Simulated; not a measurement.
# The cost of calculations on BSi2H6F

BSi2H6F (SMILES B[SiH2][SiH2]F) has 10 atoms, and is taken here as neutral and with spin multiplicity 1. A run at the CCSD(T)/def2-SVP level (94 basis functions) finished in 7.5 s, on 1 thread of an Arm Neoverse V2. Every run below took under a minute.

Neighbour distances include: Si–Si 2.36 Å, Si–F 1.62 Å, B–Si 2.01 Å, Si–H 1.49 Å. Single points, computed with an electronic-structure code. Each run used 1 thread of an Arm Neoverse V2.

| Method | Basis | Energy (hartree) | Correlation energy (hartree) | HOMO–LUMO gap (eV) | Dipole (D) | Wall time | Notes |
| --- | --- | --- | --- | --- | --- | --- | --- |
| PBE0 | def2-TZVPD (217 functions) | −706.98716 | – | 5.46 | 1.31 | 13 s | also forces |
| MP2 | def2-TZVPP (230 functions) | −706.17689 | −0.59633 | – | – | 7.8 s | 12 frozen orbitals |
| CCSD(T) | def2-SVP (94 functions) | −705.74496 | −0.53314 | – | – | 7.5 s | 12 frozen orbitals |

No ratio to PBE0/def2-TZVPD is drawn for MP2/def2-TZVPP or CCSD(T)/def2-SVP, since the runs differ in settings.

Another geometry was used too. Neighbour distances include: Si–Si 2.33 Å, Si–F 1.62 Å, B–Si 1.94 Å, Si–H 1.46 to 1.48 Å. Single point, computed with an electronic-structure code. Settings: def2-SVP (94 functions); no search from other starts. r²SCAN-D4 took 2.5 s on 1 thread of an Arm Neoverse V2. Result: energy −706.88176 hartree.

The CCSD(T)/def2-SVP run was launched with `dft run input.yaml --threads 1 --pin off --max-ram 2610MiB --events-out events.jsonl --progress --plain --runs-dir runs`.

Each time is the wall time of a single run on a shared host, where other jobs can slow it. The times of the program are those of a development build of December 2026. Unless noted, its times include a search for a lower state from other starts. Results belong to these settings; their convergence is not shown here.
